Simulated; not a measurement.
# Al2O4 at 5 levels of theory: results, times and hardware

Al2O4 has 6 atoms, and is taken here with a charge of −1 and with spin multiplicity 2. A geometry optimisation at the B3LYP-D4/def2-TZVPPD level (256 basis functions) finished in 4.0 min, on 4 threads of an Arm Neoverse N1. Every run below took under ten minutes.

Neighbour distances at the start: Al–Al 2.46 Å, Al–O 1.71 to 1.79 Å. Geometry optimisations, computed with an electronic-structure code. Settings: unrestricted.
- PBE-D4 (def2-SVPD, 140 functions): 75 s on 4 threads of an Intel Xeon at 2.5 GHz (Skylake/Cascade Lake); energy −785.08181 hartree
- r²SCAN-D4 (def2-TZVPPD, 256 functions): 8.7 min on 4 threads of an Arm Neoverse N1; energy −785.97746 hartree
- HF (6-31G*, 98 functions): 66 s on 4 threads of an Intel Xeon at 2.5 GHz (Skylake/Cascade Lake); energy −783.46484 hartree
- B3LYP-D4 (def2-TZVPPD, 256 functions): 4.0 min on 4 threads of an Arm Neoverse N1; energy −786.20886 hartree
- PBE0-D4 (def2-TZVPPD, 256 functions): 4.0 min on 4 threads of an Intel Xeon at 2.5 GHz (Skylake/Cascade Lake); energy −785.60140 hartree

No ratio to PBE-D4/def2-SVPD is drawn for r²SCAN-D4/def2-TZVPPD, B3LYP-D4/def2-TZVPPD or PBE0-D4/def2-TZVPPD, since the runs differ in hardware or settings.

The B3LYP-D4/def2-TZVPPD run was launched with `dft run input.yaml --threads 4 --pin off --max-ram 10240MiB --backend cpu --events-out ev --progress --plain --runs-dir out`.

Each time is the wall time of a single run on a host shared with other jobs, which makes it rough. The times of the program are those of a development build of December 2026. Unless noted, its times include a search for a lower state from other starts. Results belong to these settings; their convergence is not shown here.
